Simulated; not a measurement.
What PBE and CCSD(T) cost for C2H2BSi

C2H2BSi has 6 atoms, and is taken here as neutral and with spin multiplicity 2. A run at the CCSD(T)/def2-TZVPP level (163 basis functions) took 79 s, on 2 threads of an Arm Neoverse V1.

Neighbour distances: Si–C 1.74 Å, C–C 1.25 Å, B–C 1.47 Å, B–H 1.19 Å. Single points, run with an electronic-structure code. Settings: def2-TZVPP (163 functions); unrestricted. Hardware for each run: 2 threads of an Arm Neoverse V1.

Method     Energy (hartree)  Correlation energy (hartree)  Wall time  Notes
PBE-D4     −391.38173        –                             4.1 s
r²SCAN-D4  −391.57547        –                             10 s
B3LYP-D4   −391.70618        –                             4.4 s
PBE0-D4    −391.41070        –                             5.0 s
ωB97M-V    −391.60345        –                             29 s
CCSD(T)    −390.96902        −0.52291                      79 s       8 frozen orbitals

No ratio to PBE-D4 is drawn for the higher levels, because of different settings or searches for a lower state.

The CCSD(T) run was launched with:
    dft run in.yaml --threads 2 --pin off --events-out ev --progress --plain --max-ram 4352MiB

Times are wall-clock times, each measured once on a host shared with other jobs, which makes it rough. The times of the program are those of a development build of December 2026. Unless noted, its times include a search for a lower state from other starts. Results belong to these settings; their convergence is not shown here.
